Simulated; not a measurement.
# Timings for Ga16SiAs16: PBE, HSE06 and more

The system is a supercell of composition Ga16SiAs16 with a charge of +1 per cell. A run at the HSE06 level (33 atoms, 1×1×1 shifted k mesh) took 70 s, on one NVIDIA H100 GPU and 2 threads of an AMD EPYC 7R13 (Zen 3), building on an earlier run. Every run below took under five minutes.

Cell: 33 atoms, edges of 9.812 Å, angles of 109.5°, 22.04 Å³ per atom. Single points with forces, run with an electronic-structure code. Settings: a 1×1×1 shifted k mesh; spin-polarised; total moment held. Hardware for each run: one NVIDIA H100 GPU and 2 threads of an AMD EPYC 7R13 (Zen 3).
- LDA (plane waves to 420 eV with PAW (an earlier set)): 9.6 s; gap 0.10 eV, largest force 0.075 eV/Å, net moment 1.00 μB
- PBE (plane waves to 550 eV with PAW (an earlier set)): 4.0 s; gap 0.17 eV, largest force 0.034 eV/Å, net moment 1.00 μB
- r²SCAN (plane waves to 500 eV with PAW (an earlier set)): 9.1 s; gap 0.34 eV, largest force 0.180 eV/Å, net moment 1.00 μB
- HSE06 (plane waves to 420 eV with PAW (an earlier set); started from an earlier run; also populations, field gradients and analysis of states): 70 s; largest force 0.122 eV/Å

No ratio to PBE is drawn for r²SCAN or HSE06, since the runs differ in settings. At one k point in this cell, the results of HSE06 may be off.

Each time is the wall time of a single run on a host shared with other jobs, which makes it rough. Other jobs may have used the GPU too. The program was a development build of December 2026, and later builds may differ in speed. With spin, its times can include a search for a lower state. Gaps lie between the cell's highest filled and lowest empty level on the k mesh. The 1×1×1 mesh is coarse, and a denser one would cost more. Results belong to these settings; their convergence is not shown here.
